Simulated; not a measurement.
# Timings for HfGa47O72: PBEsol and HSE06

The system is a supercell of composition HfGa47O72 with a charge of −1 per cell. A run at the HSE06 level (120 atoms, 1×1×1 shifted k mesh) finished in 56 s, on one NVIDIA GB200 GPU and 8 threads of an Arm Neoverse V2. Every run below took under a minute.

Cell: 120 atoms, edges of 12.277, 9.142 and 11.621 Å, angles of 90°, 103.7° and 90°, 10.56 Å³ per atom. Single point with forces, populations and analysis of states, run with an electronic-structure code. Settings: plane waves to 420 eV with PAW; a 1×1×1 shifted k mesh; no spin polarisation; symmetry off. HSE06 took 56 s on one NVIDIA GB200 GPU and 8 threads of an Arm Neoverse V2. Result: gap 0.95 eV, largest force 0.187 eV/Å.

At one k point in this cell, the results of HSE06 may be off.

Starting cell: 120 atoms, edges of 12.277, 9.142 and 11.621 Å, angles of 90°, 103.7° and 90°, 10.56 Å³ per atom. Its atoms' positions may differ from those above. Relaxation of the atoms, run with an electronic-structure code. Further output: populations. Settings: plane waves to 420 eV with PAW; a 1×1×1 shifted k mesh; no spin polarisation; symmetry off. PBEsol took 12 s on one NVIDIA H100 GPU and 4 threads of an AMD EPYC 7R13 (Zen 3). Result: gap 0.80 eV.

The HSE06 run was launched with `dft run in.yaml --threads 8 --pin off --max-ram 118750MiB --runs-dir r --events-out ev --progress --plain --backend cuda --devices 0, --max-vram 170GiB`.

Times are wall-clock times, each measured once on a host shared with other jobs, which makes it rough. Other jobs may have used the GPU too. The times of the program are those of a development build of December 2026. Gaps lie between the cell's highest filled and lowest empty level on the k mesh. Results belong to these settings; their convergence is not shown here.
